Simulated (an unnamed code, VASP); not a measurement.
# The cost of calculations on Ba2TaCrO6

The system is a crystal of composition Ba2TaCrO6. A relaxation of cell and atoms at the r²SCAN level (10 atoms, 5×5×5 k mesh) finished in 1.9 min in the unnamed code, on 2 threads of an Arm Neoverse V1, building on an earlier run.

Starting cell: 10 atoms, space group Fm-3m, edges of 5.609 Å, angles of 60°, 12.48 Å³ per atom. Relaxation of cell and atoms, run with the unnamed code. Further output: DOS, Bader charges, populations and fields on a grid. Settings: plane waves to 500 eV with PAW; a 5×5×5 k mesh; spin-polarised; started from an earlier run. r²SCAN took 1.9 min on 2 threads of an Arm Neoverse V1. Result: relaxed volume 13.07 Å³/atom, gap 2.20 eV, net moment 3.00 μB.

Starting cell: 10 atoms, space group Fm-3m, edges of 5.647 Å, angles of 60°, 12.74 Å³ per atom. Relaxation of cell and atoms, computed with VASP 6.6.1. Further output: populations. Settings: plane waves to 600 eV with PAW (Ba_sv, Cr_pv, O, Ta_pv); a 5×5×5 k mesh; spin-polarised; PBE+U (U = 4.3 eV on Cr). Result: relaxed volume 13.60 Å³/atom, gap 2.88 eV, net moment 3.00 μB.

The r²SCAN run was launched with `dft run input.yaml --threads 2 --pin off --max-ram 4096MiB --backend cpu --events-out ev --progress --plain --runs-dir out`.

Times are wall-clock times, each measured once on a host shared with other jobs, which makes it rough. The unnamed code was a development build of December 2026, and later builds may differ in speed. Gaps are read on the k mesh, which can miss the band edges. Results belong to these settings; their convergence is not shown here.
